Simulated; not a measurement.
# The cost of calculations on CHBClSi

CHBClSi has 5 atoms, and is taken here with a charge of −1 and with spin multiplicity 1. A run at the r²SCAN-D4/def2-SVPD level (99 basis functions) needed 4.8 s, on 1 thread of an Intel Xeon at 2.5 GHz (Skylake/Cascade Lake). Every run below took under ten seconds.

Neighbour distances: Si–C 1.77 Å, B–C 1.35 Å, B–H 1.17 Å. No bond of normal length joins CHBSi and Cl, which come within 2.71 Å. Single points, run with an electronic-structure code. Each run used 1 thread of an Intel Xeon at 2.5 GHz (Skylake/Cascade Lake).

| Method | Basis | Energy (hartree) | Wall time | Notes |
| --- | --- | --- | --- | --- |
| r²SCAN-D4 | def2-SVPD (99 functions) | −812.88276 | 4.8 s | no search from other starts |
| HF | STO-3G (29 functions) | −802.32639 | 0.85 s |  |

No cost ratio is given, since the runs differ in settings.

The r²SCAN-D4/def2-SVPD run was launched with `dft run input.yaml --threads 1 --pin off --max-ram 2610MiB --events-out events.jsonl --progress --plain --runs-dir runs`.

Each time is the wall time of a single run on a shared host, where other jobs can slow it. The times of the program are those of a development build of December 2026. Unless noted, its times include a search for a lower state from other starts. Results belong to these settings; their convergence is not shown here.
